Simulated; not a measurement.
# C7H5Br: results and run times by method

C7H5Br (SMILES C#CC1=CCC=C1Br) has 13 atoms, and is taken here as neutral and with spin multiplicity 1. A run at the CCSD(T)/def2-SVP level (155 basis functions) finished in 84 s, on 2 threads of an Arm Neoverse V2. Every run below took under five minutes.

Neighbour distances: C–Br 1.89 Å, C–C 1.21 to 1.50 Å, C–H 1.07 to 1.11 Å. Single points, computed with an electronic-structure code. Each one ran with 2 threads of an Arm Neoverse V2.
- MP2 (def2-TZVPP, 335 functions; 16 frozen orbitals): 21 s; energy −2841.76084 hartree, correlation energy −1.36804 hartree
- CCSD(T) (def2-SVP, 155 functions; 16 frozen orbitals): 84 s; energy −2841.00611 hartree, correlation energy −1.22363 hartree

No cost ratio is given, since the runs differ in settings.

Another geometry was used too. Neighbour distances: C–Br 1.89 Å, C–C 1.20 to 1.49 Å, C–H 1.05 to 1.09 Å. Single point, run with an electronic-structure code. Settings: def2-SVP (155 functions); no search from other starts. r²SCAN-D4 took 3.6 s on 2 threads of an Arm Neoverse V2. Result: energy −2843.12604 hartree, HOMO–LUMO gap 3.66 eV.

The CCSD(T)/def2-SVP run was launched with `dft run input.yaml --threads 2 --pin off --max-ram 5220MiB --events-out events.jsonl --progress --plain --runs-dir runs`.

Times are wall-clock times, each measured once on a shared host, where other jobs can slow it. The times of the program are those of a development build of December 2026. Unless noted, its times include a search for a lower state from other starts. The results hold for the settings shown, and need not be converged.
